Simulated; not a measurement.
# What PBE and PBE0 cost for C28H24S6Si2

C28H24S6Si2 has 60 atoms, and is taken here with a charge of −1 and with spin multiplicity 2. A run at the PBE0-D4/def2-SVP level (656 basis functions) took 18 s, on one NVIDIA H100 GPU and 2 threads of an AMD EPYC 7R13 (Zen 3). Every run below took under a minute.

Neighbour distances: C–S 1.74 to 1.78 Å, Si–C 1.85 to 1.89 Å, C–C 1.24 to 1.44 Å, C–H 1.10 to 1.11 Å. Single points, computed with an electronic-structure code. Settings: no search from other starts; density fitting. Hardware for each run: one NVIDIA H100 GPU and 2 threads of an AMD EPYC 7R13 (Zen 3).

| Method | Basis | Energy (hartree) | Wall time | Notes |
| --- | --- | --- | --- | --- |
| PBE-D4 | def2-SVP (656 functions) | −4045.32030 | 13 s | unrestricted; started from an earlier run |
| r²SCAN | 6-31G* (584 functions) | −4048.63997 | 10 s | restricted open-shell |
| PBE0-D4 | def2-SVP (656 functions) | −4045.64542 | 18 s | unrestricted |

No ratio to PBE-D4/def2-SVP is drawn for r²SCAN/6-31G* or PBE0-D4/def2-SVP, since the runs differ in settings.

The PBE0-D4/def2-SVP run was launched with `dft run in.yaml --threads 2 --pin off --events-out ev --progress --plain --max-ram 32768MiB --backend cuda --devices 0, --max-vram 18GiB`.

Each time is the wall time of a single run on a host shared with other jobs, which makes it rough. Other jobs may have used the GPU too. The times of the program are those of a development build of December 2026. Results belong to these settings; their convergence is not shown here.
